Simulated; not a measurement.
# What PBE and PBE0 cost for C2H2OTe

C2H2OTe (SMILES [TeH]C1=CO1) has 6 atoms, and is taken here as neutral and with spin multiplicity 1. A geometry optimisation at the PBE0/def2-SVP level (78 basis functions) needed 74 s, on 1 thread of an Arm Neoverse V2. Every run below took under five minutes.

Neighbour distances at the start include: C–Te 2.08 Å, C–O 1.32 to 1.39 Å, C–C 1.32 Å, Te–H 1.75 Å. Geometry optimisations, computed with an electronic-structure code. Settings: def2-SVP (78 functions); core potential.
- PBE-D4: 36 s on 1 thread of an Arm Neoverse V1; energy −420.23555 hartree, dipole 4.20 D
- PBE0: 74 s on 1 thread of an Arm Neoverse V2; energy −420.23852 hartree, dipole 4.79 D

No ratio is drawn from the two times, since the runs differ in hardware and settings.

The PBE0 run was launched with `dft run input.yaml --threads 1 --pin off --max-ram 2048MiB --backend cpu --events-out ev --progress --plain --runs-dir out`.

Times are wall-clock times, each measured once on a shared host, where other jobs can slow it. The times of the program are those of a development build of December 2026. Unless noted, its times include a search for a lower state from other starts. The results hold for the settings shown, and need not be converged.
